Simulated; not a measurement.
# What r²SCAN and CCSD(T) cost for SiN2H5I

SiN2H5I (SMILES N=[SiH-]([NH3+])I) has 9 atoms, and is taken here as neutral and with spin multiplicity 1. A run at the CCSD(T)/def2-SVP level (97 basis functions) took 7.5 s, on 2 threads of an Arm Neoverse V2. Every run below took under ten seconds.

Neighbour distances: Si–I 2.56 Å, Si–N 1.61 to 1.95 Å, Si–H 1.49 Å, N–H 1.02 to 1.03 Å. Single points, computed with an electronic-structure code. Settings: core potential. Hardware for each run: 2 threads of an Arm Neoverse V2.

| Method | Basis | Energy (hartree) | Correlation energy (hartree) | HOMO–LUMO gap (eV) | Dipole (D) | Wall time | Notes |
| --- | --- | --- | --- | --- | --- | --- | --- |
| PBE0 | def2-TZVPD (221 functions) | −699.57939 | – | 5.54 | 4.92 | 7.5 s | also forces |
| MP2 | def2-TZVPP (224 functions) | −698.56221 | −1.06344 | – | – | 4.8 s | 11 frozen orbitals |
| CCSD(T) | def2-SVP (97 functions) | −697.86592 | −0.62535 | – | – | 7.5 s | 11 frozen orbitals |

No ratio to PBE0/def2-TZVPD is drawn for MP2/def2-TZVPP or CCSD(T)/def2-SVP, since the runs differ in settings.

Another geometry was used too. Neighbour distances: Si–I 2.54 Å, Si–N 1.62 to 1.94 Å, Si–H 1.45 Å, N–H 1.01 to 1.02 Å. Single point, computed with an electronic-structure code. Settings: def2-SVP (97 functions); no search from other starts; core potential. r²SCAN-D4 took 1.7 s on 2 threads of an Arm Neoverse V2. Result: energy −699.59115 hartree.

The CCSD(T)/def2-SVP run was launched with `dft run input.yaml --threads 2 --pin off --max-ram 4350MiB --events-out events.jsonl --progress --plain --runs-dir runs`.

Times are wall-clock times, each measured once on a shared host, where other jobs can slow it. The times of the program are those of a development build of December 2026. Unless noted, its times include a search for a lower state from other starts. Results belong to these settings; their convergence is not shown here.
